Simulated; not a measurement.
# C2H4IN: results and run times by method

C2H4IN (SMILES C#N.CI) has 8 atoms, and is taken here as neutral and with spin multiplicity 1. A run at the CCSD(T)/def2-TZVPPD level (238 basis functions) needed 2.1 min, on 4 threads of an Arm Neoverse V2. Every run below took under five minutes.

Neighbour distances: C–I 2.13 Å, C–N 1.15 Å, C–H 1.07 to 1.09 Å. No bond of normal length joins CHN and CH3I, which come within 2.54 Å. Single points, computed with an electronic-structure code. Settings: core potential. Each one ran with 4 threads of an Arm Neoverse V2.

| Method | Basis | Energy (hartree) | Correlation energy (hartree) | Wall time | Notes |
| --- | --- | --- | --- | --- | --- |
| BLYP-D4 | def2-TZVPPD (238 functions) | −431.01051 | – | 1.8 s |  |
| PBE-D4 | def2-TZVPPD (238 functions) | −430.91834 | – | 1.5 s |  |
| B97M-V | def2-TZVPPD (238 functions) | −431.07469 | – | 6.5 s |  |
| r²SCAN-D4 | def2-TZVPPD (238 functions) | −431.13285 | – | 2.9 s |  |
| B3LYP-D4 | def2-TZVPPD (238 functions) | −431.21024 | – | 2.6 s |  |
| HSE06-D4 | def2-TZVPPD (238 functions) | −430.94046 | – | 2.2 s |  |
| ωB97M-V | def2-TZVPPD (238 functions) | −431.02467 | – | 6.5 s |  |
| B2PLYP | def2-TZVPPD (238 functions) | −430.82515 | – | 4.2 s | 7 frozen orbitals |
| MP2 | def2-QZVPPD (412 functions) | −430.44545 | −1.23460 | 14 s | 7 frozen orbitals |
| CCSD(T) | def2-TZVPPD (238 functions) | −430.26289 | −1.05879 | 2.1 min | 7 frozen orbitals |

At the same numerical settings on the same kind of machine, ωB97M-V/def2-TZVPPD took about 4.3 times as long as PBE-D4/def2-TZVPPD, B2PLYP/def2-TZVPPD about 2.7 times and CCSD(T)/def2-TZVPPD about 85 times. No ratio to PBE-D4/def2-TZVPPD is drawn for MP2/def2-QZVPPD, since the runs differ in settings.

The CCSD(T)/def2-TZVPPD run was launched with `dft run in.yaml --threads 4 --pin off --events-out ev --progress --plain --max-ram 9574MiB`.

Times are wall-clock times, each measured once on a host shared with other jobs, which makes it rough. The times of the program are those of a development build of December 2026. Unless noted, its times include a search for a lower state from other starts. Results belong to these settings; their convergence is not shown here.
